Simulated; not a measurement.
C2H5BS: results and run times by method

C2H5BS has 9 atoms, and is taken here as neutral and with spin multiplicity 1. A run at the CCSD(T)/def2-TZVPP level (205 basis functions) took 71 s, on 2 threads of an Arm Neoverse V1.

Neighbour distances include: C–S 1.63 Å, B–S 2.13 Å, C–C 1.46 Å, B–C 1.53 Å. Single points, run with an electronic-structure code. Hardware for each run: 2 threads of an Arm Neoverse V1.

Method     Basis                       Energy (hartree)  Correlation energy (hartree)  HOMO–LUMO gap (eV)  Dipole (D)  Wall time  Notes
LDA        def2-TZVPP (205 functions)  −499.87246        –                             2.98                –           1.4 s
revPBE-D4  def2-TZVPP (205 functions)  −502.19932        –                             3.01                –           2.4 s
B97M-V     def2-TZVPP (205 functions)  −502.19041        –                             3.47                –           10 s
r²SCAN-D4  def2-TZVPP (205 functions)  −502.18434        –                             3.35                2.73        6.0 s      also forces
HSE06-D4   def2-TZVPP (205 functions)  −501.99285        –                             4.27                –           3.5 s
PBE0-D4    def2-TZVPP (205 functions)  −502.00722        –                             5.05                –           3.2 s
ωB97X-V    def2-TZVPP (205 functions)  −502.18273        –                             9.53                –           9.0 s
B2PLYP     def2-TZVPP (205 functions)  −502.04705        –                             –                   –           6.0 s      8 frozen orbitals
MP2        def2-QZVPP (391 functions)  −501.53969        −0.65594                      –                   –           22 s       8 frozen orbitals
RPA@PBE    def2-TZVPP (205 functions)  −501.87019        −1.04907                      –                   –           7.0 s      8 frozen orbitals
CCSD(T)    def2-TZVPP (205 functions)  −501.55450        −0.68670                      –                   –           71 s       8 frozen orbitals

With matching settings and hardware, B2PLYP/def2-TZVPP took about 4.3 times as long as LDA/def2-TZVPP, RPA@PBE/def2-TZVPP about 5.0 times and CCSD(T)/def2-TZVPP about 50 times. No ratio to LDA/def2-TZVPP is drawn for r²SCAN-D4/def2-TZVPP or MP2/def2-QZVPP, since the runs differ in settings.

The CCSD(T)/def2-TZVPP run was launched with:
    dft run in.yaml --threads 2 --pin off --events-out ev --progress --plain --max-ram 4352MiB

Each time is the wall time of a single run on a host shared with other jobs, which makes it rough. The times of the program are those of a development build of December 2026. Unless noted, its times include a search for a lower state from other starts. Results belong to these settings; their convergence is not shown here.
